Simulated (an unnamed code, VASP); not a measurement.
# Sr2La2Ni2O8 at 2 levels of theory: results, times and hardware

The system is a disordered cell of composition Sr2La2Ni2O8. A run at the r²SCAN+U level (14 atoms, 2×2×2 k mesh) needed 9.5 min in VASP, with 1 MPI rank on an Intel Xeon Platinum 8488C (Sapphire Rapids).

Cell: 14 atoms, edges of 6.121 Å, angles of 90°, 16.38 Å³ per atom. Single point with forces, stress, DOS, Bader charges, populations and fields on a grid, computed with the unnamed code. Settings: plane waves to 420 eV with PAW; a 2×2×2 k mesh; no spin polarisation; PBE on 8 threads of an Intel Xeon Platinum 8488C (Sapphire Rapids). Result: no gap, pressure 0.2 GPa, largest force 0.580 eV/Å.

The forces show that the atoms are well away from equilibrium.

The cell is the same as above. Single point with forces and stress, run with VASP 6.6.1. Settings: plane waves to 580 eV with PAW (La, Ni, O, Sr_sv); a 2×2×2 k mesh; no spin polarisation. r²SCAN+U (U = 1 eV on La) took 9.5 min with 1 MPI rank on an Intel Xeon Platinum 8488C (Sapphire Rapids). Result: no gap, pressure −1.8 GPa, largest force 0.627 eV/Å.

The forces show that the atoms are well away from equilibrium. The time of r²SCAN+U includes a first step with PBE, which took 3.5 min.

Each step of the r²SCAN+U run was launched with `mpirun -np 1 vasp_std > vasp.out`.

Times are wall-clock times, each measured once on a host shared with other jobs, which makes it rough. The 2×2×2 mesh is coarse, and a denser one would cost more. The results hold for the settings shown, and need not be converged.
